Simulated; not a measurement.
# Timings for C2H6SeZn: PBE, PBE0 and more

C2H6SeZn has 10 atoms, and is taken here with a charge of −1 and with spin multiplicity 2. A run at the PBE0-D4/def2-TZVPD level (236 basis functions) finished in 23 s, on 4 threads of an Intel Xeon Platinum 8259CL (Cascade Lake), building on an earlier run. Every run below took under a minute.

Neighbour distances: Zn–Se 2.31 Å, C–Se 1.99 Å, Zn–C 1.94 Å, C–H 1.11 Å. Single points, computed with an electronic-structure code. Settings: def2-TZVPD (236 functions); unrestricted; no search from other starts; started from an earlier run. Hardware for each run: 4 threads of an Intel Xeon Platinum 8259CL (Cascade Lake).
- PBE-D4: 9.5 s; energy −4260.08999 hartree
- r²SCAN-D4: 30 s; energy −4260.74701 hartree
- PBE0-D4: 23 s; energy −4260.19364 hartree

No ratio to PBE-D4 is drawn for r²SCAN-D4 or PBE0-D4, because of a start from an earlier run. The highest filled level lies above zero in at least one run, where the extra charge is then held only by the finite basis.

The PBE0-D4 run was launched with `dft run in.yaml --threads 4 --pin off --events-out ev --progress --plain --max-ram 3916MiB`.

Each time is the wall time of a single run on a host shared with other jobs, which makes it rough. The program was a development build of December 2026, and later builds may differ in speed. Results belong to these settings; their convergence is not shown here.
